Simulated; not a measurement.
GaBNH3F: results and run times by method

GaBNH3F has 7 atoms, and is taken here with a charge of −1 and with spin multiplicity 1. A run at the CCSD(T)/def2-SVPD level (125 basis functions) finished in 7.5 s, on 2 threads of an Intel Xeon 6975P-C (Granite Rapids).

Neighbour distances include: Ga–N 1.86 Å, Ga–B 2.50 Å, B–F 1.45 Å, B–N 1.49 Å. Single points, computed with an electronic-structure code. Each run used 2 threads of an Intel Xeon 6975P-C (Granite Rapids).

Method   Basis                        Energy (hartree)  Correlation energy (hartree)  Wall time  Notes
MP2      def2-TZVPPD (219 functions)  −2104.55486       −0.81908                      3.3 s      12 frozen orbitals
CCSD(T)  def2-SVPD (125 functions)    −2104.02021       −0.73999                      7.5 s      12 frozen orbitals

No ratio is drawn from the two times, since the runs differ in settings.

The CCSD(T)/def2-SVPD run was launched with:
    dft run input.yaml --threads 2 --pin off --max-ram 4350MiB --events-out events.jsonl --progress --plain --runs-dir runs

Each time is the wall time of a single run on a host shared with other jobs, which makes it rough. The program was a development build of December 2026, and later builds may differ in speed. Unless noted, its times include a search for a lower state from other starts. Results belong to these settings; their convergence is not shown here.
